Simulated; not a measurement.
# CH5BCl2 at 12 levels of theory: results, times and hardware

CH5BCl2 has 9 atoms, and is taken here as neutral and with spin multiplicity 1. A run at the CCSD(T)/def2-TZVPP level (216 basis functions) finished in 36 s, on 4 threads of a virtual AMD Turin. Every run below took under a minute.

Neighbour distances: B–Cl 1.80 Å, B–C 1.74 Å, C–H 1.09 Å, B–H 1.26 to 1.29 Å. The geometry comes from a search for a transition state. Single points, computed with an electronic-structure code. Each run used 4 threads of a virtual AMD Turin.

| Method | Basis | Energy (hartree) | Correlation energy (hartree) | HOMO–LUMO gap (eV) | Wall time | Notes |
| --- | --- | --- | --- | --- | --- | --- |
| BLYP-D4 | def2-TZVPP (216 functions) | −986.38544 | – | – | 1.4 s |  |
| PBE-D4 | def2-TZVPP (216 functions) | −985.95673 | – | – | 1.5 s |  |
| B97M-V | def2-TZVPP (216 functions) | −986.20182 | – | – | 4.0 s |  |
| r²SCAN-D4 | def2-TZVPP (216 functions) | −986.32630 | – | – | 2.1 s |  |
| HF | STO-3G (33 functions) | −973.77707 | – | – | 0.15 s |  |
| B3LYP-D4 | def2-TZVPP (216 functions) | −986.47281 | – | – | 1.8 s |  |
| PBE0-D4 | def2-TZVPP (216 functions) | −986.04405 | – | 8.30 | 2.0 s |  |
| ωB97M-V | def2-TZVPP (216 functions) | −986.33208 | – | – | 4.3 s |  |
| PBE-QIDH | def2-TZVPP (216 functions) | −985.86183 | – | – | 3.3 s | 12 frozen orbitals |
| MP2 | def2-QZVPP (404 functions) | −985.29095 | −0.77022 | – | 12 s | 12 frozen orbitals |
| RPA@PBE | def2-TZVPP (216 functions) | −985.63540 | −1.18528 | – | 2.9 s | 12 frozen orbitals |
| CCSD(T) | def2-TZVPP (216 functions) | −985.28581 | −0.79370 | – | 36 s | 12 frozen orbitals |

On like hardware and at like settings, PBE-QIDH/def2-TZVPP took about 2.2 times as long as PBE-D4/def2-TZVPP, RPA@PBE/def2-TZVPP about 1.9 times and CCSD(T)/def2-TZVPP about 24 times. No ratio to PBE-D4/def2-TZVPP is drawn for MP2/def2-QZVPP, since the runs differ in settings.

The CCSD(T)/def2-TZVPP run was launched with `dft run in.yaml --threads 4 --pin off --events-out ev --progress --plain --max-ram 9574MiB`.

Times are wall-clock times, each measured once on a host shared with other jobs, which makes it rough. The program was a development build of December 2026, and later builds may differ in speed. Unless noted, its times include a search for a lower state from other starts. The results hold for the settings shown, and need not be converged.
